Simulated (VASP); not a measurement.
# NiF2: results and run times by method

The system is a periodic cell of composition NiF2. A run at the r²SCAN+U level (3 atoms, 3×3×2 shifted k mesh) finished in 80 s in VASP, with 1 MPI rank on an Intel Xeon.

Cell: 3 atoms, edges of 3.057, 2.836 and 4.755 Å, angles of 89.9°, 89.1° and 121.4°, 11.72 Å³ per atom. Single points with forces, stress and populations, run with VASP 6.6.1. Settings: a 3×3×2 shifted k mesh; spin-polarised. Each one ran with 1 MPI rank on an Intel Xeon.

| Method | Basis | Gap (eV) | Pressure (GPa) | Largest force (eV/Å) | Net moment (μB) | Wall time | Notes |
| --- | --- | --- | --- | --- | --- | --- | --- |
| PBE+U | PAW (F, Ni), 600 eV | 4.82 | −4.1 | 2.028 | 2.00 | 24 s | U = 6 eV on Ni; also fields on a grid |
| r²SCAN+U | PAW (F, Ni), 660 eV | 5.96 | −9.1 | 2.387 | 2.00 | 80 s | U = 6 eV on Ni |

No cost ratio is given, since the runs differ in settings. The forces show that the atoms are well away from equilibrium. The time of r²SCAN+U includes a first step with PBE, which took 26 s.

Each step of the r²SCAN+U run was launched with `mpirun -np 1 vasp_std > vasp.out`.

Times are wall-clock times, each measured once on a host shared with other jobs, which makes it rough. Gaps are read on the k mesh, which can miss the band edges. The 3×3×2 mesh is coarse, and a denser one would cost more. Results belong to these settings; their convergence is not shown here.
